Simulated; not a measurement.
What BLYP and CCSD(T) cost for C4H10FIn

C4H10FIn (SMILES C[CH2][In]([F])[CH2]C) has 16 atoms, and is taken here as neutral and with spin multiplicity 1. A run at the CCSD(T)/def2-TZVPP level (345 basis functions) finished in 21 s, on one NVIDIA H100 GPU and 2 threads of an AMD EPYC 7R13 (Zen 3). Every run below took under a minute.

Neighbour distances: In–F 1.99 Å, In–C 2.15 Å, C–C 1.52 Å, C–H 1.09 Å. Single points, run with an electronic-structure code. Settings: core potential. Each one ran with one NVIDIA H100 GPU and 2 threads of an AMD EPYC 7R13 (Zen 3).

Method        Basis                       Energy (hartree)  Correlation energy (hartree)  HOMO–LUMO gap (eV)  Dipole (D)  Wall time  Notes
BLYP-D4       def2-TZVPP (345 functions)  −448.42915        –                             4.14                –           6.5 s
revPBE-D4     def2-TZVPP (345 functions)  −448.55347        –                             4.31                –           5.5 s
B97M-V        def2-TZVPP (345 functions)  −448.52270        –                             4.49                –           6.5 s
r²SCAN-D4     def2-TZVPP (345 functions)  −448.48610        –                             4.72                3.51        6.0 s      also forces
CAM-B3LYP-D4  def2-TZVPP (345 functions)  −448.42413        –                             8.12                –           8.0 s
HSE06-D4      def2-TZVPP (345 functions)  −448.25182        –                             5.35                –           7.5 s
PBE0-D4       def2-TZVPP (345 functions)  −448.26815        –                             6.09                –           7.0 s
B2PLYP        def2-TZVPP (345 functions)  −448.13235        –                             –                   –           8.0 s      9 frozen orbitals
MP2           def2-QZVPP (667 functions)  −447.59225        −1.51556                      –                   –           14 s       9 frozen orbitals
RPA@PBE       def2-TZVPP (345 functions)  −447.97907        −1.99219                      –                   –           12 s       9 frozen orbitals
CCSD(T)       def2-TZVPP (345 functions)  −447.40592        −1.34325                      –                   –           21 s       9 frozen orbitals

No ratio to BLYP-D4/def2-TZVPP is drawn for the higher levels, because of different settings or a GPU on a shared host. A busy host probably lengthened several of these runs.

The CCSD(T)/def2-TZVPP run was launched with:
    dft run in.yaml --threads 2 --pin off --events-out ev --progress --plain --max-ram 32768MiB --backend cuda --devices 0, --max-vram 18GiB

Each time is the wall time of a single run on a shared host, where other jobs can slow it. Other jobs may have used the GPU too. The program was a development build of December 2026, and later builds may differ in speed. Unless noted, its times include a search for a lower state from other starts. Results belong to these settings; their convergence is not shown here.
